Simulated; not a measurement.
# How long does CCSD(T) take for C2H2OS?

C2H2OS has 6 atoms, and is taken here with a charge of +1 and with spin multiplicity 2. A run at the CCSD(T)/def2-TZVPP level (163 basis functions) took 1.9 min, on 2 threads of an Arm Neoverse V2. Every run below took under five minutes.

Neighbour distances include: C–S 1.72 Å, C–O 1.25 Å, C–C 1.37 Å, S–H 1.35 Å. Single points, run with an electronic-structure code. Settings: unrestricted. Each one ran with 2 threads of an Arm Neoverse V2.

| Method | Basis | Energy (hartree) | Correlation energy (hartree) | Wall time | Notes |
| --- | --- | --- | --- | --- | --- |
| PBE-D4 | def2-TZVPP (163 functions) | −550.09500 | – | 2.7 s |  |
| r²SCAN-D4 | def2-TZVPP (163 functions) | −550.32329 | – | 7.0 s |  |
| B3LYP-D4 | def2-TZVPP (163 functions) | −550.44519 | – | 4.2 s |  |
| PBE0-D4 | def2-TZVPP (163 functions) | −550.11181 | – | 4.5 s |  |
| ωB97M-V | def2-TZVPP (163 functions) | −550.34459 | – | 12 s |  |
| B2PLYP | def2-TZVPP (163 functions) | −550.18231 | – | 12 s | 8 frozen orbitals |
| MP2 | def2-QZVPP (301 functions) | −549.61576 | −0.68127 | 1.9 min | 8 frozen orbitals |
| CCSD(T) | def2-TZVPP (163 functions) | −549.64705 | −0.73022 | 1.9 min | 8 frozen orbitals |

No ratio to PBE-D4/def2-TZVPP is drawn for the higher levels, because of different settings or searches for a lower state. ⟨S²⟩ of the unrestricted determinant reaches 1.34, against 0.75 for a pure spin state. The T1 diagnostic reaches 0.066, so coupled cluster is less dependable here than usual.

The CCSD(T)/def2-TZVPP run was launched with `dft run in.yaml --threads 2 --pin off --events-out ev --progress --plain --max-ram 4352MiB`.

Times are wall-clock times, each measured once on a host shared with other jobs, which makes it rough. The times of the program are those of a development build of December 2026. Unless noted, its times include a search for a lower state from other starts. The results hold for the settings shown, and need not be converged.
